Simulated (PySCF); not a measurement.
# Timings for B2PN2H7: BLYP, CCSD(T) and more

B2PN2H7 (SMILES BPB(N)N) has 12 atoms, and is taken here as neutral and with spin multiplicity 1. A run at the CCSD(T)/pcseg-1 level (109 basis functions) needed 2.3 min in PySCF, on 1 thread of an AMD EPYC (Zen 3). Every run below took under five minutes.

Neighbour distances include: B–P 1.81 to 1.90 Å, B–N 1.40 Å, P–H 1.38 Å, N–H 1.00 Å. Single points, run with PySCF 2.14.0. Each one ran with 1 thread of an AMD EPYC (Zen 3).

| Method | Basis | Energy (hartree) | Correlation energy (hartree) | HOMO–LUMO gap (eV) | Dipole (D) | Wall time | Notes |
| --- | --- | --- | --- | --- | --- | --- | --- |
| BLYP | 6-31G** (109 functions) | −504.73475 | – | 3.76 | 3.18 | 99 s | also forces |
| HF | def2-SVP (109 functions) | −502.93295 | – | 11.48 | 2.74 | 29 s | also forces |
| B3LYP | 6-31G* (93 functions) | −504.84017 | – | 5.41 | 3.08 | 88 s | Cartesian functions; also forces |
| PBE0 | def2-SVP (109 functions) | −504.28626 | – | 5.70 | 3.11 | 89 s | also forces |
| B2PLYP | aug-cc-pVDZ (182 functions) | −504.56222 | – | – | – | 2.1 min | 9 frozen orbitals |
| CCSD(T) | pcseg-1 (109 functions) | −503.78806 | −0.69580 | – | – | 2.3 min | 9 frozen orbitals |

No ratio to BLYP/6-31G** is drawn for the higher levels, since the runs differ in settings.

The CCSD(T)/pcseg-1 run was launched with `OMP_NUM_THREADS=1 python calc.py`.

Each time is the wall time of a single run on a shared host, where other jobs can slow it. Results belong to these settings; their convergence is not shown here.
